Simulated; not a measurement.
# C2H7AlOSi: results and run times by method

C2H7AlOSi (SMILES [CH3][Al]1[CH2]O[SiH2]1) has 12 atoms, and is taken here as neutral and with spin multiplicity 1. A run at the CCSD(T)/def2-TZVPP level (275 basis functions) finished in 3.5 min, on 4 threads of an Arm Neoverse V1.

Neighbour distances include: Al–Si 2.43 Å, Si–O 1.68 Å, Al–C 1.95 to 2.00 Å, C–O 1.45 Å. Single points, run with an electronic-structure code. Hardware for each run: 4 threads of an Arm Neoverse V1.

| Method | Basis | Energy (hartree) | Correlation energy (hartree) | HOMO–LUMO gap (eV) | Dipole (D) | Wall time | Notes |
| --- | --- | --- | --- | --- | --- | --- | --- |
| PBE-D4 | def2-TZVPP (275 functions) | −687.17763 | – | 3.36 | 2.81 | 3.2 s | also forces |
| r²SCAN-D4 | def2-TZVPP (275 functions) | −687.50943 | – | 3.79 | 2.91 | 6.5 s | also forces |
| B3LYP-D4 | def2-TZVPP (275 functions) | −687.71282 | – | 4.81 | 3.01 | 7.5 s | also forces |
| PBE0-D4 | def2-TZVPP (275 functions) | −687.24009 | – | 5.16 | – | 5.5 s |  |
| ωB97X-V | def2-TZVPP (275 functions) | −687.51458 | – | 9.30 | – | 11 s |  |
| B2PLYP | def2-TZVPP (275 functions) | −687.28445 | – | – | – | 8.5 s | 13 frozen orbitals |
| MP2 | def2-QZVPP (521 functions) | −686.45475 | −0.83181 | – | – | 42 s | 13 frozen orbitals |
| CCSD(T) | def2-TZVPP (275 functions) | −686.45728 | −0.85766 | – | – | 3.5 min | 13 frozen orbitals |

At the same numerical settings on the same kind of machine, r²SCAN-D4/def2-TZVPP took about 2.1 times as long as PBE-D4/def2-TZVPP, and B3LYP-D4/def2-TZVPP about 2.4 times. No ratio to PBE-D4/def2-TZVPP is drawn for the other higher levels, since the runs differ in settings.

The CCSD(T)/def2-TZVPP run was launched with `dft run in.yaml --threads 4 --pin off --events-out ev --progress --plain --max-ram 10444MiB`.

Times are wall-clock times, each measured once on a shared host, where other jobs can slow it. The times of the program are those of a development build of December 2026. Unless noted, its times include a search for a lower state from other starts. Results belong to these settings; their convergence is not shown here.
